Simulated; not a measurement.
# Timings for CH6AlNOZn: LDA, CCSD(T) and more

CH6AlNOZn (SMILES [CH3][Zn][O][AlH][NH2]) has 11 atoms, and is taken here as neutral and with spin multiplicity 1. A run at the CCSD(T)/def2-TZVPP level (283 basis functions) took 3.8 min, on 4 threads of an AMD EPYC 7B13 (Zen 3).

Neighbour distances include: Zn–O 1.76 Å, Zn–C 1.92 Å, Al–O 1.67 Å, Al–N 1.77 Å. Single points, computed with an electronic-structure code. Hardware for each run: 4 threads of an AMD EPYC 7B13 (Zen 3).

| Method | Basis | Energy (hartree) | Correlation energy (hartree) | HOMO–LUMO gap (eV) | Dipole (D) | Wall time | Notes |
| --- | --- | --- | --- | --- | --- | --- | --- |
| LDA | def2-TZVPP (283 functions) | −2188.39240 | – | 4.60 | – | 1.4 s |  |
| BLYP-D4 | def2-TZVPP (283 functions) | −2193.77132 | – | 4.46 | – | 2.3 s |  |
| B97M-V | def2-TZVPP (283 functions) | −2193.27544 | – | 4.91 | – | 7.5 s |  |
| r²SCAN-D4 | def2-TZVPP (283 functions) | −2193.58849 | – | 5.23 | 1.42 | 4.8 s | also forces |
| HSE06-D4 | def2-TZVPP (283 functions) | −2193.14369 | – | 5.97 | – | 3.7 s |  |
| PBE0-D4 | def2-TZVPP (283 functions) | −2193.16074 | – | 6.74 | – | 3.5 s |  |
| r²SCAN0-D4 | def2-TZVPP (283 functions) | −2193.52085 | – | 7.18 | – | 5.5 s |  |
| PBE-QIDH | def2-TZVPP (283 functions) | −2192.80255 | – | – | – | 6.0 s | 17 frozen orbitals |
| MP2 | def2-QZVPP (521 functions) | −2191.96535 | −1.31507 | – | – | 21 s | 17 frozen orbitals |
| RPA@PBE | def2-TZVPP (283 functions) | −2192.30283 | −1.79575 | – | – | 5.5 s | 17 frozen orbitals |
| CCSD(T) | def2-TZVPP (283 functions) | −2191.83875 | −1.24735 | – | – | 3.8 min | 17 frozen orbitals |

At the same numerical settings on the same kind of machine, PBE-QIDH/def2-TZVPP took about 4.3 times as long as LDA/def2-TZVPP, RPA@PBE/def2-TZVPP about 3.9 times and CCSD(T)/def2-TZVPP about 160 times. No ratio to LDA/def2-TZVPP is drawn for r²SCAN-D4/def2-TZVPP or MP2/def2-QZVPP, since the runs differ in settings.

The CCSD(T)/def2-TZVPP run was launched with `dft run in.yaml --threads 4 --pin off --events-out ev --progress --plain --max-ram 10444MiB`.

Each time is the wall time of a single run on a shared host, where other jobs can slow it. The times of the program are those of a development build of December 2026. Unless noted, its times include a search for a lower state from other starts. Results belong to these settings; their convergence is not shown here.
